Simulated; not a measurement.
# The cost of calculations on C2H6CuSe2

C2H6CuSe2 has 11 atoms, and is taken here with a charge of −1 and with spin multiplicity 3, which need not be its ground state. A run at the MP2/def2-TZVPD level (290 basis functions) needed 61 s, on 4 threads of an Arm Neoverse N1, building on an earlier run. Every run below took under five minutes.

Neighbour distances: Cu–Se 2.42 Å, C–Se 1.98 Å, C–H 1.10 Å. Single points, run with an electronic-structure code. Settings: def2-TZVPD (290 functions); unrestricted; no search from other starts; started from an earlier run. Each one ran with 4 threads of an Arm Neoverse N1.

| Method | Energy (hartree) | Correlation energy (hartree) | Wall time | Notes |
| --- | --- | --- | --- | --- |
| PBE-D4 | −6522.48827 | – | 20 s |  |
| r²SCAN-D4 | −6523.47187 | – | 47 s |  |
| PBE0-D4 | −6522.64011 | – | 45 s |  |
| r²SCANh-D4 | −6523.43715 | – | 55 s |  |
| MP2 | −6519.19565 | −1.24351 | 61 s | 29 frozen orbitals |

No ratio to PBE-D4 is drawn for the higher levels, because of a start from an earlier run. The highest filled level lies above zero in at least one run, where the extra charge is then held only by the finite basis.

The MP2 run was launched with `dft run in.yaml --threads 4 --pin off --events-out ev --progress --plain --max-ram 4787MiB`.

Each time is the wall time of a single run on a shared host, where other jobs can slow it. The times of the program are those of a development build of December 2026. The results hold for the settings shown, and need not be converged.
